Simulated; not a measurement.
# Si2NH6 at 6 levels of theory: results, times and hardware

Si2NH6 has 9 atoms, and is taken here with a charge of −1 and with spin multiplicity 1. A run at the CCSD(T)/def2-TZVPPD level (235 basis functions) finished in 68 s, on 2 threads of an AMD EPYC 7B13 (Zen 3). Every run below took under five minutes.

Neighbour distances: Si–N 1.69 Å, Si–H 1.53 to 1.55 Å, N–H 1.01 to 1.04 Å. No bond of normal length joins SiNH3 and SiH3, which come within 2.51 Å. Single points, computed with an electronic-structure code. Settings: def2-TZVPPD (235 functions). Hardware for each run: 2 threads of an AMD EPYC 7B13 (Zen 3).

| Method | Energy (hartree) | Correlation energy (hartree) | HOMO–LUMO gap (eV) | Wall time | Notes |
| --- | --- | --- | --- | --- | --- |
| PBE-D4 | −637.00055 | – | – | 2.8 s |  |
| r²SCAN-D4 | −637.27468 | – | – | 5.5 s |  |
| B3LYP-D4 | −637.43225 | – | – | 3.2 s |  |
| PBE0-D4 | −637.05527 | – | 2.28 | 3.2 s |  |
| ωB97M-V | −637.28722 | – | – | 10 s |  |
| CCSD(T) | −636.36274 | −0.56282 | – | 68 s | 11 frozen orbitals |

With matching settings and hardware, r²SCAN-D4 took about 2.0 times as long as PBE-D4, ωB97M-V about 3.6 times and CCSD(T) about 25 times.

The CCSD(T) run was launched with `dft run in.yaml --threads 2 --pin off --events-out ev --progress --plain --max-ram 4352MiB`.

Times are wall-clock times, each measured once on a shared host, where other jobs can slow it. The program was a development build of December 2026, and later builds may differ in speed. Unless noted, its times include a search for a lower state from other starts. The results hold for the settings shown, and need not be converged.
